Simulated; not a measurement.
# Al3P3H6F6 at 3 levels of theory: results, times and hardware

Al3P3H6F6 has 18 atoms, and is taken here with a charge of +1 and with spin multiplicity 2. A run at the PBE0-D4/def2-TZVP level (444 basis functions) took 3.7 s, on one NVIDIA H100 GPU and 2 threads of an AMD EPYC 7R13 (Zen 3). Every run below took under ten seconds.

Neighbour distances: Al–P 2.41 to 2.42 Å, Al–F 1.68 to 1.69 Å, P–H 1.42 to 1.43 Å. Single points, run with an electronic-structure code. Settings: def2-TZVP (444 functions); unrestricted; no search from other starts; density fitting. Each one ran with one NVIDIA H100 GPU and 2 threads of an AMD EPYC 7R13 (Zen 3).

| Method | Energy (hartree) | Wall time | Notes |
| --- | --- | --- | --- |
| PBE-D4 | −2353.16263 | 3.1 s | started from an earlier run |
| CAM-B3LYP-D4 | −2354.50522 | 4.0 s | started from an earlier run |
| PBE0-D4 | −2353.29768 | 3.7 s |  |

No ratio to PBE-D4 is drawn for CAM-B3LYP-D4 or PBE0-D4, because of different settings or a start from an earlier run.

The PBE0-D4 run was launched with `dft run in.yaml --threads 2 --pin off --events-out ev --progress --plain --max-ram 20480MiB --backend cuda --devices 0, --max-vram 18GiB`.

Times are wall-clock times, each measured once on a host shared with other jobs, which makes it rough. Other jobs may have used the GPU too. The program was a development build of December 2026, and later builds may differ in speed. The results hold for the settings shown, and need not be converged.
